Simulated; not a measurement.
# C4H12N2S2W at 2 levels of theory: results, times and hardware

C4H12N2S2W has 21 atoms, and is taken here with a charge of +1 and with spin multiplicity 2. A run at the PBE0-D4/def2-TZVP level (372 basis functions) finished in 6.5 s, on one NVIDIA H100 GPU and 2 threads of an AMD EPYC 7R13 (Zen 3), building on an earlier run. Every run below took under ten seconds.

Neighbour distances: W–S 2.15 Å, W–N 1.99 Å, C–N 1.46 Å, C–H 1.10 to 1.11 Å. Single points, run with an electronic-structure code. Settings: def2-TZVP (372 functions); unrestricted; no search from other starts; core potential; started from an earlier run. Each run used one NVIDIA H100 GPU and 2 threads of an AMD EPYC 7R13 (Zen 3).

| Method | Energy (hartree) | Wall time |
| --- | --- | --- |
| PBE-D4 | −1132.02285 | 4.6 s |
| PBE0-D4 | −1132.03223 | 6.5 s |

No cost ratio is given, because of a start from an earlier run.

The PBE0-D4 run was launched with `dft run in.yaml --threads 2 --pin off --events-out ev --progress --plain --max-ram 20480MiB --backend cuda --devices 0, --max-vram 18GiB`.

Each time is the wall time of a single run on a shared host, where other jobs can slow it. Other jobs may have used the GPU too. The times of the program are those of a development build of December 2026. Results belong to these settings; their convergence is not shown here.
